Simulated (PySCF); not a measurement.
# C3H7FGa at 2 levels of theory: results, times and hardware

C3H7FGa has 12 atoms, and is taken here with a charge of +1 and with spin multiplicity 1. An NMR calculation at the PBE0/pcSseg-1 level (144 basis functions) finished in 12 s in PySCF, on 1 thread of an Arm Neoverse V1. Every run below took under a minute.

Neighbour distances: Ga–F 2.14 Å, C–F 1.47 Å, C–C 1.50 to 1.52 Å, C–H 1.10 to 1.11 Å. NMR calculation, computed with PySCF 2.14.0 (with in-house routines). Settings: pcSseg-1 (144 functions); density fitting. PBE0 took 12 s on 1 thread of an Arm Neoverse V1. Result: mean C shielding 131.0 ppm, mean H shielding 28.38 ppm, HOMO–LUMO gap 7.23 eV.

The geometry is the same as above. Single point, run with PySCF 2.14.0 (with in-house routines). Settings: def2-TZVP (214 functions); density fitting. ωB97X-D3(BJ) took 12 s on 1 thread of an Arm Neoverse V1. Result: energy −2143.11750 hartree, HOMO–LUMO gap 11.53 eV.

Times are wall-clock times, each measured once on a host shared with other jobs, which makes it rough. Results belong to these settings; their convergence is not shown here.
